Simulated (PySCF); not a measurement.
# C4H9FO2 at 2 levels of theory: results, times and hardware

C4H9FO2 (SMILES COCCOCF) has 16 atoms, and is taken here as neutral and with spin multiplicity 1. A TDDFT calculation at the PBE0/def2-SVPD level (221 basis functions) finished in 27 s in PySCF, on 1 thread of an Intel Xeon 6975P-C (Granite Rapids). Every run below took under a minute.

Neighbour distances: C–F 1.38 Å, C–O 1.36 to 1.42 Å, C–C 1.52 Å, C–H 1.09 to 1.10 Å. TDDFT calculations with polarisability and fields on a grid, run with PySCF 2.14.0 (with in-house routines). Settings: density fitting.
- BP86 (Sadlej pVTZ, 249 functions; 1 singlet; Tamm–Dancoff): 49 s on 1 thread of an Arm Neoverse V1; lowest singlet excitation 5.81 eV, HOMO–LUMO gap 5.84 eV
- PBE0 (def2-SVPD, 221 functions; 6 singlets and 2 triplets): 27 s on 1 thread of an Intel Xeon 6975P-C (Granite Rapids); lowest singlet excitation 7.14 eV, HOMO–LUMO gap 8.46 eV

No ratio is drawn from the two times, since the runs differ in hardware and settings.

Times are wall-clock times, each measured once on a shared host, where other jobs can slow it. Results belong to these settings; their convergence is not shown here.
